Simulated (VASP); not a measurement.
How long does r²SCAN take for Al7C3N3?

The system is a periodic cell of composition Al7C3N3. A run at the r²SCAN level (26 atoms, 12×12×1 k mesh) finished in 29 min in VASP, with 1 MPI rank on an Intel Xeon 6975P-C (Granite Rapids).

Cell: 26 atoms, space group P6_3mc, edges of 3.226, 3.226 and 31.700 Å, angles of 90°, 90° and 120°, 10.99 Å³ per atom. Single points with forces and stress, computed with VASP 6.6.1. Settings: plane waves to 520 eV with PAW (Al, C, N); a 12×12×1 k mesh; no spin polarisation. Hardware for each run: 1 MPI rank on an Intel Xeon 6975P-C (Granite Rapids).

Method  Gap (eV)  Pressure (GPa)  Largest force (eV/Å)  Wall time  Notes
PBE     none      4.9             0.023                 5.6 min
r²SCAN  none      1.1             0.222                 29 min     also field gradients

No ratio is drawn from the two times, since the runs differ in settings. The time of r²SCAN includes a first step with PBE, which took 4.6 min. A busy host probably lengthened the runs of PBE and r²SCAN.

Each step of the r²SCAN run was launched with:
    mpirun -np 1 vasp_std > vasp.out

Each time is the wall time of a single run on a host shared with other jobs, which makes it rough. The results hold for the settings shown, and need not be converged.
